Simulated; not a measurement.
# The cost of calculations on AlSi2H9O2

AlSi2H9O2 has 14 atoms, and is taken here as neutral and with spin multiplicity 1. A geometry optimisation at the PBE0-D4/def2-SVP level (127 basis functions) finished in 57 s, on 4 threads of an Arm Neoverse V2. Every run below took under five minutes.

Neighbour distances at the start include: Si–O 1.65 to 1.67 Å, Al–O 1.70 Å, Si–H 1.47 to 1.48 Å, Al–H 1.57 Å. No bond of normal length joins AlSiH5O and SiH4O, which come within 2.20 Å. Geometry optimisation, run with an electronic-structure code. Settings: 6-31G* (105 functions). BHLYP took 1.8 min on 2 threads of an Intel Xeon Platinum 8259CL (Cascade Lake). Result: energy −977.24117 hartree, dipole 2.69 D.

Neighbour distances at the start include: Si–O 1.65 to 1.68 Å, Al–O 1.70 Å, Si–H 1.49 to 1.50 Å, Al–H 1.57 to 1.58 Å. No bond of normal length joins AlSiH5O and SiH4O, which come within 1.87 Å. Geometry optimisation, run with an electronic-structure code. Settings: def2-SVP (127 functions). PBE0-D4 took 57 s on 4 threads of an Arm Neoverse V2. Result: energy −976.50103 hartree, dipole 2.63 D.

The PBE0-D4/def2-SVP run was launched with `dft run input.yaml --threads 4 --pin off --max-ram 5120MiB --backend cpu --events-out ev --progress --plain --runs-dir out`.

Times are wall-clock times, each measured once on a shared host, where other jobs can slow it. The program was a development build of December 2026, and later builds may differ in speed. Unless noted, its times include a search for a lower state from other starts. The results hold for the settings shown, and need not be converged.
